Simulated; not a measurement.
Si2SbH2Cl: results and run times by method

Si2SbH2Cl (SMILES [Si]=[Sb][SiH2]Cl) has 6 atoms, and is taken here as neutral and with spin multiplicity 1. A run at the CCSD(T)/def2-SVP level (90 basis functions) needed 21 s, on 1 thread of an AMD EPYC (Zen 3). Every run below took under a minute.

Neighbour distances: Si–Sb 2.50 to 2.57 Å, Si–Cl 2.20 Å, Si–H 1.50 Å. Single points, computed with an electronic-structure code. Settings: core potential. Each run used 1 thread of an AMD EPYC (Zen 3).

Method   Basis                       Energy (hartree)  Correlation energy (hartree)  Wall time  Notes
MP2      def2-TZVPP (204 functions)  −1278.58537       −0.75769                      26 s       19 frozen orbitals
CCSD(T)  def2-SVP (90 functions)     −1277.94764       −0.48870                      21 s       19 frozen orbitals

No ratio is drawn from the two times, since the runs differ in settings.

Another geometry was used too. Neighbour distances: Si–Sb 2.45 to 2.49 Å, Si–Cl 2.07 Å, Si–H 1.45 Å. Single point, computed with an electronic-structure code. Settings: def2-SVP (90 functions); no search from other starts; core potential. r²SCAN-D4 took 6.3 s on 1 thread of an AMD EPYC (Zen 3). Result: energy −1280.33122 hartree, HOMO–LUMO gap 1.95 eV.

The CCSD(T)/def2-SVP run was launched with:
    dft run input.yaml --threads 1 --pin off --max-ram 2610MiB --events-out events.jsonl --progress --plain --runs-dir runs

Each time is the wall time of a single run on a shared host, where other jobs can slow it. The program was a development build of December 2026, and later builds may differ in speed. Unless noted, its times include a search for a lower state from other starts. The results hold for the settings shown, and need not be converged.
